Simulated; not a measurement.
# The cost of calculations on CH2GaN

CH2GaN (SMILES C=[N][Ga]) has 5 atoms, and is taken here as neutral and with spin multiplicity 3, which need not be its ground state. A run at the PBE0/def2-TZVPD level (146 basis functions) needed 8.7 s, on 1 thread of an Arm Neoverse V2. Every run below took under ten seconds.

Neighbour distances: Ga–N 1.90 Å, C–N 1.25 Å, C–H 1.11 Å. Single point, computed with an electronic-structure code. Settings: def2-TZVPD (146 functions); unrestricted. PBE0 took 8.7 s on 1 thread of an Arm Neoverse V2. Result: energy −2018.47911 hartree.

Another geometry was used too. Neighbour distances: Ga–N 1.88 Å, C–N 1.25 Å, C–H 1.10 Å. Single point, run with an electronic-structure code. Settings: def2-SVP (70 functions); unrestricted; no search from other starts. r²SCAN-D4 took 3.9 s on 1 thread of an Arm Neoverse V2. Result: energy −2018.43094 hartree.

The PBE0/def2-TZVPD run was launched with `dft run input.yaml --threads 1 --pin off --max-ram 2610MiB --events-out events.jsonl --progress --plain --runs-dir runs`.

Times are wall-clock times, each measured once on a host shared with other jobs, which makes it rough. The program was a development build of December 2026, and later builds may differ in speed. Unless noted, its times include a search for a lower state from other starts. Results belong to these settings; their convergence is not shown here.
